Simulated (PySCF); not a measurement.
The cost of calculations on C5H7FO

C5H7FO (SMILES CC=C(C)C(=O)F) has 14 atoms, and is taken here as neutral and with spin multiplicity 1. An NMR calculation at the PBE0/pcSseg-1 level (154 basis functions) needed 42 s in PySCF, on 1 thread of an Intel Xeon at 2.5 GHz. Every run below took under a minute.

Neighbour distances: C–F 1.37 Å, C–O 1.19 Å, C–C 1.34 to 1.50 Å, C–H 1.08 to 1.09 Å. NMR calculations, computed with PySCF 2.14.0 (with in-house routines). Settings: density fitting.

Method   Basis                     Mean C shielding (ppm)  Mean H shielding (ppm)  HOMO–LUMO gap (eV)  Wall time  Hardware                         Notes
PBE0     pcSseg-1 (154 functions)  86.3                    28.79                   6.14                42 s       1 thread, Intel Xeon at 2.5 GHz
ωB97X-D  6-31G* (112 functions)    104.4                   29.75                   9.87                10 s       1 thread, Arm Neoverse V2        also field gradients

No ratio is drawn from the two times, since the runs differ in hardware and settings.

Each time is the wall time of a single run on a shared host, where other jobs can slow it. The results hold for the settings shown, and need not be converged.
